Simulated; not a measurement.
# C9H8BiF3NO2: results and run times by method

C9H8BiF3NO2 (SMILES C[C-]1[CH+][C-](C(F)(F)F)[O][Bi+2]23([O]1)[CH]1[CH+][N-][CH]2[CH]13) has 24 atoms, and is taken here with a charge of +1 and with spin multiplicity 1. A run at the B2PLYP/def2-TZVP level (563 basis functions) needed 35 s, on 8 threads of an AMD EPYC 7R43 (Zen 3). Every run below took under a minute.

Neighbour distances include: Bi–O 2.21 to 2.25 Å, C–Bi 2.44 to 2.64 Å, C–F 1.33 to 1.34 Å, C–O 1.28 to 1.29 Å. Single points, run with an electronic-structure code. Settings: def2-TZVP (563 functions); core potential. Each run used 8 threads of an AMD EPYC 7R43 (Zen 3).
- PBE0-D4: 25 s; energy −1066.36774 hartree
- B2PLYP (19 frozen orbitals; no search from other starts): 35 s; energy −1066.42834 hartree

No cost ratio is given, since the runs differ in settings.

The B2PLYP run was launched with `dft run input.yaml --threads 8 --pin off --max-ram 27840MiB --events-out events.jsonl --progress --plain --runs-dir runs`.

Times are wall-clock times, each measured once on a shared host, where other jobs can slow it. The times of the program are those of a development build of December 2026. Unless noted, its times include a search for a lower state from other starts. The results hold for the settings shown, and need not be converged.
